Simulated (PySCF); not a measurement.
# YbB3NH15: results and run times by method

YbB3NH15 has 20 atoms, and is taken here as neutral and with spin multiplicity 1. A run at the CAM-B3LYP level (164 basis functions) took 14 s in PySCF, on 4 threads of an Arm Neoverse V2, building on an earlier run. Every run below took under a minute.

Neighbour distances include: Yb–N 2.43 Å, Yb–B 2.41 Å, Yb–H 2.21 to 2.26 Å, N–H 1.02 Å. Single points with forces, run with PySCF 2.14.0. Settings: Yb lcecp-1-SVP with ECP59, B def2-SVP, H def2-SVP, N def2-SVP (164 functions); density fitting; 13 f electrons in the core, outside the multiplicity; started from an earlier run. Each one ran with 4 threads of an Arm Neoverse V2.

| Method | Energy (hartree) | HOMO–LUMO gap (eV) | Dipole (D) | Wall time |
| --- | --- | --- | --- | --- |
| BP86 | −177.77670 | 6.12 | 5.87 | 11 s |
| CAM-B3LYP | −177.59919 | 10.26 | 5.94 | 14 s |

No ratio is drawn from the two times, because of a start from an earlier run.

The CAM-B3LYP run was launched with `OMP_NUM_THREADS=4 python run.py`.

Times are wall-clock times, each measured once on a host shared with other jobs, which makes it rough. Results belong to these settings; their convergence is not shown here.
